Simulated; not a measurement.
The cost of calculations on C12H8F2I

C12H8F2I (SMILES Fc1ccc([I+]c2ccc(F)cc2)cc1) has 23 atoms, and is taken here with a charge of +1 and with spin multiplicity 3, which need not be its ground state. A run at the PBE0-D4/def2-SVP level (262 basis functions) took 97 s, on 4 threads of an Arm Neoverse V2. Every run below took under five minutes.

Neighbour distances: C–I 2.13 Å, C–F 1.32 Å, C–C 1.39 to 1.40 Å, C–H 1.09 Å. Single points, computed with an electronic-structure code. Settings: def2-SVP (262 functions); unrestricted; no search from other starts; core potential. Hardware for each run: 4 threads of an Arm Neoverse V2.

Method   Energy (hartree)  Wall time  Notes
PBE-D4   −957.80301        31 s       started from an earlier run
PBE0-D4  −957.83826        97 s

No ratio is drawn from the two times, since the runs differ in settings.

The PBE0-D4 run was launched with:
    dft run in.yaml --threads 4 --pin off --events-out ev --progress --plain --max-ram 6963MiB

Each time is the wall time of a single run on a shared host, where other jobs can slow it. The times of the program are those of a development build of December 2026. Results belong to these settings; their convergence is not shown here.
